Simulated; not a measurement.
C3H5FN2: results and run times by method

C3H5FN2 (SMILES CN(C#N)CF) has 11 atoms, and is taken here as neutral and with spin multiplicity 1. A run at the CCSD(T)/def2-TZVPP level (256 basis functions) took 88 s, on 4 threads of an Intel Xeon Platinum 8581C (Emerald Rapids).

Neighbour distances: C–F 1.38 Å, C–N 1.16 to 1.46 Å, C–H 1.09 Å. Single points, computed with an electronic-structure code. Hardware for each run: 4 threads of an Intel Xeon Platinum 8581C (Emerald Rapids).

Method     Basis                       Energy (hartree)  Correlation energy (hartree)  HOMO–LUMO gap (eV)  Dipole (D)  Wall time  Notes
LDA        def2-TZVPP (256 functions)  −324.16815        –                             5.94                –           0.80 s
revPBE-D4  def2-TZVPP (256 functions)  −326.69946        –                             6.06                –           1.1 s
B97M-V     def2-TZVPP (256 functions)  −326.71712        –                             6.77                –           3.8 s
r²SCAN-D4  def2-TZVPP (256 functions)  −326.60037        –                             6.60                4.57        2.2 s      also forces
HSE06-D4   def2-TZVPP (256 functions)  −326.39755        –                             7.71                –           1.9 s
LC-ωPBE    def2-TZVPP (256 functions)  −326.56543        –                             13.45               –           1.6 s
PBE0-D4    def2-TZVPP (256 functions)  −326.41414        –                             8.50                –           1.6 s
B2PLYP     def2-TZVPP (256 functions)  −326.53481        –                             –                   –           3.4 s      6 frozen orbitals
MP2        def2-QZVPP (492 functions)  −326.18271        −1.21271                      –                   –           16 s       6 frozen orbitals
RPA@PBE    def2-TZVPP (256 functions)  −326.65927        −1.76830                      –                   –           3.2 s      6 frozen orbitals
CCSD(T)    def2-TZVPP (256 functions)  −326.15817        −1.20222                      –                   –           88 s       6 frozen orbitals

With matching settings and hardware, B2PLYP/def2-TZVPP took about 2.9 times as long as revPBE-D4/def2-TZVPP, RPA@PBE/def2-TZVPP about 2.7 times and CCSD(T)/def2-TZVPP about 77 times. No ratio to revPBE-D4/def2-TZVPP is drawn for r²SCAN-D4/def2-TZVPP or MP2/def2-QZVPP, since the runs differ in settings.

The CCSD(T)/def2-TZVPP run was launched with:
    dft run in.yaml --threads 4 --pin off --events-out ev --progress --plain --max-ram 10444MiB

Times are wall-clock times, each measured once on a host shared with other jobs, which makes it rough. The program was a development build of December 2026, and later builds may differ in speed. Unless noted, its times include a search for a lower state from other starts. The results hold for the settings shown, and need not be converged.
